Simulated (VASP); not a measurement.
# Hg2Zn at 2 levels of theory: results, times and hardware

The system is a crystal of composition Hg2Zn. A run at the PBE0 level (3 atoms, 4×4×4 k mesh) needed 40 min in VASP, with 1 MPI rank on an Intel Xeon.

Cell: 3 atoms, space group R-3m, edges of 3.690, 3.690 and 6.577 Å, angles of 73.7°, 106.3° and 120°, 24.46 Å³ per atom. Single points with forces and stress, computed with VASP 6.6.1. Settings: no spin polarisation. Each one ran with 1 MPI rank on an Intel Xeon.

| Method | Basis | k mesh | Gap (eV) | Pressure (GPa) | Largest force (eV/Å) | Wall time |
| --- | --- | --- | --- | --- | --- | --- |
| PBE | PAW (Hg, Zn), 500 eV | 11×11×11 | none | 4.7 | 1.262 | 2.9 min |
| PBE0 | PAW (Hg, Zn), 400 eV | 4×4×4 | none | 4.5 | 1.487 | 40 min |

No cost ratio is given, since the runs differ in settings. The forces show that the atoms are well away from equilibrium. The time of PBE0 includes a first step with PBE, which took 10 s.

Each step of the PBE0 run was launched with `mpirun -np 1 vasp_std > vasp.out`.

Each time is the wall time of a single run on a host shared with other jobs, which makes it rough. The 4×4×4 mesh is coarse, and a denser one would cost more. The results hold for the settings shown, and need not be converged.
